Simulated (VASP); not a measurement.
# What PBEsol and HSE06 cost for Si3C

The system is a periodic cell of composition Si3C. A run at the HSE06 level (64 atoms, 1×1×1 k mesh) took 3.9 min in VASP, on one NVIDIA H100 GPU and 1 MPI rank on an AMD EPYC 7R13 (Zen 3).

Cell: 64 atoms, space group P1, edges of 9.803 Å, angles of 90°, 14.72 Å³ per atom. Single points with forces, stress and fields on a grid, run with VASP 6.6.1. Settings: plane waves to 520 eV with PAW (C, Si); no spin polarisation.
- PBEsol (1×1×1 shifted mesh): 6.8 min with 1 MPI rank on an Intel Xeon Platinum 8259CL (Cascade Lake); gap 0.72 eV, pressure 0.2 GPa, largest force 0.045 eV/Å
- r²SCAN (1×1×1 mesh): 18 min with 1 MPI rank on an Intel Xeon Platinum 8259CL (Cascade Lake); pressure 0.7 GPa, largest force 0.299 eV/Å
- HSE06 (1×1×1 mesh; PRECFOCK = Fast): 3.9 min on one NVIDIA H100 GPU and 1 MPI rank on an AMD EPYC 7R13 (Zen 3); gap 0.90 eV, pressure −0.4 GPa, largest force 0.251 eV/Å

No ratio to PBEsol is drawn for r²SCAN or HSE06, since the runs differ in hardware or settings. The times of r²SCAN and HSE06 include a first step with PBE, which took 3.6 min and 58 s. A busy host probably lengthened the run of HSE06.

Each step of the HSE06 run was launched with `mpirun -np 1 vasp_gam > vasp.out`.

Times are wall-clock times, each measured once on a shared host, where other jobs can slow it. Other jobs may have used the GPU too. Gaps are read on the k mesh, which can miss the band edges. The results hold for the settings shown, and need not be converged.
